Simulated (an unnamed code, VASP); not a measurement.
# W18S36F at 6 levels of theory: results, times and hardware

The system is a supercell of composition W18S36F with a charge of −1 per cell. A run at the HSE06 level (55 atoms, 1×1×1 shifted k mesh) needed 81 s in the unnamed code, on 8 threads of an Intel Xeon 6975P-C (Granite Rapids).

Cell: 55 atoms, edges of 9.381, 9.381 and 12.165 Å, angles of 90°, 90° and 120°, 16.86 Å³ per atom. Single points with forces, run with the unnamed code. Settings: a 1×1×1 shifted k mesh; no spin polarisation. Each run used 8 threads of an Intel Xeon 6975P-C (Granite Rapids).

| Method | Basis | Gap (eV) | Largest force (eV/Å) | Wall time |
| --- | --- | --- | --- | --- |
| LDA | PAW (an earlier set), 420 eV | 1.77 | 0.457 | 5.7 s |
| PBEsol | PAW (an earlier set), 420 eV | 1.79 | 0.260 | 5.7 s |
| r²SCAN | PAW (an earlier set), 500 eV | 1.98 | 0.310 | 9.2 s |
| HSE06 | PAW (an earlier set), 420 eV | 2.48 | 0.532 | 81 s |

At the same numerical settings on the same kind of machine, HSE06 took about 14 times as long as LDA. No ratio to LDA is drawn for r²SCAN, since the runs differ in settings. The gap is 0.71 eV wider with HSE06 than with LDA.

Cell: 55 atoms, edges of 9.381, 9.381 and 12.165 Å, angles of 90°, 90° and 120°, 16.86 Å³ per atom. Its atoms' positions may differ from those above. Single points with forces and stress, computed with VASP 6.6.1. Settings: a 1×1×1 k mesh; no spin polarisation.

| Method | Basis | Largest force (eV/Å) | Hardware | Notes |
| --- | --- | --- | --- | --- |
| PBE | PAW (F, S, W_sv), 520 eV | 0.010 | 1 MPI rank, AMD EPYC (Zen 5) |  |
| r²SCANh | PAW (F, S, W_sv), 580 eV | 0.419 | 1 × NVIDIA H100 + 4 MPI ranks, AMD EPYC 7R13 (Zen 3) | PRECFOCK = Fast |

The HSE06 run was launched with `dft run input.yaml --threads 8 --pin off --max-ram 18841MiB --backend cpu --events-out ev --progress --plain --runs-dir out`.

Times are wall-clock times, each measured once on a shared host, where other jobs can slow it. The times of the unnamed code are those of a development build of December 2026. Gaps lie between the cell's highest filled and lowest empty level on the k mesh. The 1×1×1 mesh is coarse, and a denser one would cost more. Results belong to these settings; their convergence is not shown here.
